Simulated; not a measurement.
# What r²SCAN and PBE0 cost for C2H5BF2O

C2H5BF2O (SMILES CCOB(F)F) has 11 atoms, and is taken here as neutral and with spin multiplicity 3, which need not be its ground state. A run at the PBE0/def2-SVPD level (169 basis functions) finished in 20 s, on 2 threads of an Intel Xeon 6975P-C (Granite Rapids).

Neighbour distances include: C–O 1.42 Å, B–F 1.32 to 1.33 Å, B–O 1.34 Å, C–C 1.51 Å. Single point, computed with an electronic-structure code. Settings: def2-SVPD (169 functions); unrestricted. PBE0 took 20 s on 2 threads of an Intel Xeon 6975P-C (Granite Rapids). Result: energy −378.18296 hartree.

Another geometry was used too. Neighbour distances include: C–O 1.43 Å, B–F 1.32 to 1.33 Å, B–O 1.31 Å, C–C 1.52 Å. Single point, run with an electronic-structure code. Settings: def2-SVP (109 functions); unrestricted; no search from other starts. r²SCAN-D4 took 2.3 s on 2 threads of an Intel Xeon 6975P-C (Granite Rapids). Result: energy −378.35568 hartree.

The PBE0/def2-SVPD run was launched with `dft run input.yaml --threads 2 --pin off --max-ram 5220MiB --events-out events.jsonl --progress --plain --runs-dir runs`.

Times are wall-clock times, each measured once on a shared host, where other jobs can slow it. The times of the program are those of a development build of December 2026. Unless noted, its times include a search for a lower state from other starts. The results hold for the settings shown, and need not be converged.
